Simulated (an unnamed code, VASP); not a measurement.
Timings for Ta3C3: r²SCAN

The system is a slab of composition Ta3C3. A run at the r²SCAN level (6 atoms, 11×11×1 k mesh) finished in 20 s in the unnamed code, on 1 thread of an Intel Xeon at 2.7 GHz.

Starting cell: 6 atoms, edges of 3.165, 4.475 and 17.165 Å, angles of 90°. Relaxation of the atoms, run with VASP 6.6.1. Settings: plane waves to 520 eV with PAW (C, Ta_pv); a 12×10×1 k mesh; no spin polarisation; PBE. Result: no gap.

Another structure of this composition: 6 atoms, edges of 3.155, 3.155 and 19.462 Å, angles of 90°. Single point with forces and stress, run with the unnamed code. Settings: plane waves to 500 eV with PAW; an 11×11×1 k mesh; no spin polarisation. r²SCAN took 20 s on 1 thread of an Intel Xeon at 2.7 GHz. Result: no gap, largest force 2.598 eV/Å.

The forces show that the atoms are well away from equilibrium.

The r²SCAN run was launched with:
    dft run input.yaml --threads 1 --pin off --max-ram 2560MiB --backend cpu --events-out ev --progress --plain --runs-dir out

Times are wall-clock times, each measured once on a host shared with other jobs, which makes it rough. The unnamed code was a development build of December 2026, and later builds may differ in speed. Results belong to these settings; their convergence is not shown here.
